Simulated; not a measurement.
# Ca5Se4: results and run times by method

Ca5Se4 has 9 atoms, and is taken here with a charge of +1 and with spin multiplicity 2. A run at the MP2/def2-SVP level (248 basis functions) needed 53 s, on 4 threads of an Arm Neoverse V1, building on an earlier run. Every run below took under five minutes.

Neighbour distances: Ca–Se 2.71 to 2.94 Å, Ca–Ca 3.42 to 4.20 Å. Single points, computed with an electronic-structure code. Settings: unrestricted; no search from other starts. Hardware for each run: 4 threads of an Arm Neoverse V1.

| Method | Basis | Energy (hartree) | Correlation energy (hartree) | Wall time | Notes |
| --- | --- | --- | --- | --- | --- |
| BLYP-D4 | def2-SVP (248 functions) | −12993.17727 | – | 36 s | started from an earlier run |
| PBE-D4 | def2-SVP (248 functions) | −12990.46464 | – | 30 s | started from an earlier run; also forces |
| r²SCAN-D4 | def2-SVP (248 functions) | −12992.83949 | – | 83 s | started from an earlier run |
| HF | STO-3G (137 functions) | −12844.63080 | – | 8.0 s |  |
| B3LYP-D4 | def2-SVP (248 functions) | −12993.23536 | – | 52 s | started from an earlier run |
| PBE0-D4 | def2-SVP (248 functions) | −12991.00766 | – | 63 s | started from an earlier run |
| MP2 | def2-SVP (248 functions) | −12983.59531 | −1.56404 | 53 s | 61 frozen orbitals; started from an earlier run |

No ratio to PBE-D4/def2-SVP is drawn for the higher levels, since the runs differ in settings.

The MP2/def2-SVP run was launched with `dft run in.yaml --threads 4 --pin off --events-out ev --progress --plain --max-ram 6963MiB`.

Times are wall-clock times, each measured once on a shared host, where other jobs can slow it. The times of the program are those of a development build of December 2026. The results hold for the settings shown, and need not be converged.
